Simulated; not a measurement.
# C2HNa at 5 levels of theory: results, times and hardware

C2HNa (SMILES C#[C][Na]) has 4 atoms, and is taken here as neutral and with spin multiplicity 3, which need not be its ground state. A run at the CCSD(T)/def2-TZVP level (100 basis functions) finished in 2.0 min, on 1 thread of an Arm Neoverse V2. Every run below took under five minutes.

Neighbour distances: Na–C 2.21 Å, C–C 1.22 Å, C–H 1.07 Å. Single points, run with an electronic-structure code. Settings: def2-TZVP (100 functions); unrestricted. Each one ran with 1 thread of an Arm Neoverse V2.
- SVWN5: 1.8 min; energy −237.31890 hartree
- HF: 32 s; energy −238.01078 hartree
- MP2 (3 frozen orbitals): 41 s; energy −238.42154 hartree, correlation energy −0.41076 hartree
- CCSD(T) (3 frozen orbitals): 2.0 min; energy −238.46606 hartree, correlation energy −0.45528 hartree

No ratio to SVWN5 is drawn for MP2 or CCSD(T), since the runs differ in settings. MP2 gives 90 % of the correlation energy of CCSD(T).

Another geometry was used too. Neighbour distances: Na–C 2.21 Å, C–C 1.23 Å, C–H 1.08 Å. Single point, run with an electronic-structure code. Settings: def2-TZVPD (118 functions); unrestricted. PBE0 took 2.0 min on 1 thread of an AMD EPYC (Zen 3). Result: energy −238.69459 hartree.

The CCSD(T)/def2-TZVP run was launched with `dft run job.yaml --threads 1 --pin off --max-ram 2610MiB --events-out events.jsonl --progress --plain --runs-dir runs`.

Times are wall-clock times, each measured once on a host shared with other jobs, which makes it rough. The times of the program are those of a development build of December 2026. Unless noted, its times include a search for a lower state from other starts. Results belong to these settings; their convergence is not shown here.
